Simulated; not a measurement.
# What HF and r²SCAN cost for C2H6BBe

C2H6BBe has 10 atoms, and is taken here as neutral and with spin multiplicity 2. A run at the r²SCAN-D4/def2-SVP level (81 basis functions) needed 4.2 s, on 1 thread of an Arm Neoverse V1.

Neighbour distances include: C–C 1.36 Å, B–C 1.51 Å, Be–C 1.94 Å, Be–B 1.84 Å. Single points, run with an electronic-structure code. Settings: unrestricted. Each one ran with 1 thread of an Arm Neoverse V1.

| Method | Basis | Energy (hartree) | Wall time | Notes |
| --- | --- | --- | --- | --- |
| r²SCAN-D4 | def2-SVP (81 functions) | −119.16767 | 4.2 s | no search from other starts |
| HF | STO-3G (26 functions) | −116.99687 | 0.16 s |  |

No cost ratio is given, since the runs differ in settings. ⟨S²⟩ of the unrestricted determinant reaches 0.97, against 0.75 for a pure spin state.

The r²SCAN-D4/def2-SVP run was launched with `dft run input.yaml --threads 1 --pin off --max-ram 2610MiB --events-out events.jsonl --progress --plain --runs-dir runs`.

Each time is the wall time of a single run on a shared host, where other jobs can slow it. The times of the program are those of a development build of December 2026. Unless noted, its times include a search for a lower state from other starts. The results hold for the settings shown, and need not be converged.
